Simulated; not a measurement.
# How long does CCSD(T) take for C3H7NOSi?

C3H7NOSi (SMILES C=NC([SiH3])=CO) has 13 atoms, and is taken here as neutral and with spin multiplicity 1. A run at the CCSD(T)/def2-TZVPP level (295 basis functions) finished in 7.5 min, on 4 threads of an Intel Xeon Platinum 8488C (Sapphire Rapids). Every run below took under ten minutes.

Neighbour distances include: Si–C 1.86 Å, C–O 1.36 Å, C–N 1.26 to 1.40 Å, C–C 1.34 Å. Single points, computed with an electronic-structure code. Each one ran with 4 threads of an Intel Xeon Platinum 8488C (Sapphire Rapids).

| Method | Basis | Energy (hartree) | Correlation energy (hartree) | HOMO–LUMO gap (eV) | Dipole (D) | Wall time | Notes |
| --- | --- | --- | --- | --- | --- | --- | --- |
| PBE-D4 | def2-TZVPP (295 functions) | −537.60779 | – | 3.38 | 2.81 | 4.4 s | also forces |
| r²SCAN-D4 | def2-TZVPP (295 functions) | −537.88369 | – | 3.78 | 2.84 | 4.7 s | also forces |
| B3LYP-D4 | def2-TZVPP (295 functions) | −538.09328 | – | 5.16 | 2.80 | 6.5 s | also forces |
| PBE0-D4 | def2-TZVPP (295 functions) | −537.64444 | – | 5.61 | – | 4.2 s |  |
| ωB97X-V | def2-TZVPP (295 functions) | −537.92222 | – | 10.12 | – | 8.5 s |  |
| B2PLYP | def2-TZVPP (295 functions) | −537.72859 | – | – | – | 6.5 s | 10 frozen orbitals |
| MP2 | def2-QZVPP (565 functions) | −537.10953 | −1.11503 | – | – | 31 s | 10 frozen orbitals |
| CCSD(T) | def2-TZVPP (295 functions) | −537.10703 | −1.13291 | – | – | 7.5 min | 10 frozen orbitals |

With matching settings and hardware, r²SCAN-D4/def2-TZVPP took about 1.1 times as long as PBE-D4/def2-TZVPP, and B3LYP-D4/def2-TZVPP about 1.5 times. No ratio to PBE-D4/def2-TZVPP is drawn for the other higher levels, since the runs differ in settings.

The CCSD(T)/def2-TZVPP run was launched with `dft run in.yaml --threads 4 --pin off --events-out ev --progress --plain --max-ram 10444MiB`.

Times are wall-clock times, each measured once on a shared host, where other jobs can slow it. The times of the program are those of a development build of December 2026. Unless noted, its times include a search for a lower state from other starts. Results belong to these settings; their convergence is not shown here.
